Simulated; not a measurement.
# IrGa3 at 2 levels of theory: results, times and hardware

The system is a crystal of composition IrGa3. A relaxation of cell and atoms at the r²SCAN level (4 atoms, 4×4×4 k mesh) took 12 s, on 1 thread of a virtual AMD Turin (Zen 5). Every run below took under a minute.

Starting cell: 4 atoms, space group Pm-3m, edges of 4.113 Å, angles of 90°, 17.39 Å³ per atom. Relaxations of cell and atoms, computed with an electronic-structure code. Settings: a 4×4×4 k mesh; no spin polarisation.
- PBE (plane waves to 420 eV with PAW): 8.3 s on 1 thread of an Arm Neoverse V1; relaxed volume 15.36 Å³/atom, no gap
- r²SCAN (plane waves to 500 eV with PAW): 12 s on 1 thread of a virtual AMD Turin (Zen 5); relaxed volume 14.78 Å³/atom, no gap

No ratio is drawn from the two times, since the runs differ in hardware and settings.

The r²SCAN run was launched with `dft run input.yaml --threads 1 --pin off --max-ram 3072MiB --backend cpu --events-out ev --progress --plain --runs-dir out`.

Times are wall-clock times, each measured once on a shared host, where other jobs can slow it. The program was a development build of December 2026, and later builds may differ in speed. Results belong to these settings; their convergence is not shown here.
